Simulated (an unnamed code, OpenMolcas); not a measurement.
# The cost of calculations on B2NH5

B2NH5 (SMILES BNB) has 8 atoms, and is taken here as neutral and with spin multiplicity 3, which need not be its ground state. A run at the CCSD(T)/aug-cc-pVDZ level (114 basis functions) took 3.5 min in the unnamed code, on 1 thread of an Arm Neoverse V1.

Neighbour distances: B–N 1.42 Å, N–H 1.01 Å, B–H 1.19 to 1.20 Å. Single points, run with the unnamed code. Settings: aug-cc-pVDZ (114 functions); unrestricted. Each one ran with 1 thread of an Arm Neoverse V1.

| Method | Energy (hartree) | Correlation energy (hartree) | Wall time | Notes |
| --- | --- | --- | --- | --- |
| PBE | −107.15474 | – | 46 s |  |
| SVWN5 | −106.25669 | – | 12 s |  |
| r²SCAN | −107.24213 | – | 68 s |  |
| HF | −106.57842 | – | 23 s |  |
| B3LYP | −107.31454 | – | 55 s |  |
| PBE0 | −107.15614 | – | 42 s |  |
| ωB97X | −107.25293 | – | 2.6 min |  |
| B2PLYP | −107.15742 | – | 50 s | 3 frozen orbitals |
| MP2 | −106.89910 | −0.32069 | 18 s | 3 frozen orbitals |
| RPA@PBE | −107.18091 | −0.68832 | 64 s | 3 frozen orbitals |
| CCSD(T) | −106.95860 | −0.38018 | 3.5 min | 3 frozen orbitals |

No ratio to PBE is drawn for the higher levels, because of different settings or searches for a lower state. MP2 gives 84 % of the correlation energy of CCSD(T).

The geometry is the same as above. Single points, computed with OpenMolcas 26.06. Settings: aug-cc-pVDZ (114 functions); unrestricted. Hardware for each run: 1 thread of an Arm Neoverse V2.

| Method | Energy (hartree) | Dipole (D) |
| --- | --- | --- |
| PBE | −107.15474 | 1.24 |
| M06-L | −107.29598 | 1.28 |
| HF | −106.57832 | 2.57 |

The CCSD(T) run was launched with `dft run run.yaml --threads 1 --pin off --max-ram 3480MiB --events-out events.jsonl --progress --plain --runs-dir runs`.

Each time is the wall time of a single run on a host shared with other jobs, which makes it rough. The unnamed code was a development build of December 2026, and later builds may differ in speed. Unless noted, its times include a search for a lower state from other starts. Results belong to these settings; their convergence is not shown here.
